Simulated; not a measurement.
# What PBE and PBE0 cost for C2H3AuFN

C2H3AuFN has 8 atoms, and is taken here with a charge of +1 and with spin multiplicity 2. A run at the PBE0-D4/def2-TZVP level (182 basis functions) finished in 22 s, on 4 threads of an Arm Neoverse V2, building on an earlier run.

Neighbour distances include: Au–F 1.92 Å, Au–N 1.94 Å, C–N 1.15 Å, C–C 1.45 Å. Single points, run with an electronic-structure code. Settings: def2-TZVP (182 functions); unrestricted; no search from other starts; core potential; started from an earlier run. Each one ran with 4 threads of an Arm Neoverse V2.
- PBE-D4: 31 s; energy −367.90466 hartree
- r²SCAN-D4: 50 s; energy −368.05424 hartree
- PBE0-D4: 22 s; energy −367.85036 hartree

No ratio to PBE-D4 is drawn for r²SCAN-D4 or PBE0-D4, because of a start from an earlier run.

The PBE0-D4 run was launched with `dft run in.yaml --threads 4 --pin off --events-out ev --progress --plain --max-ram 3916MiB`.

Times are wall-clock times, each measured once on a host shared with other jobs, which makes it rough. The times of the program are those of a development build of December 2026. The results hold for the settings shown, and need not be converged.
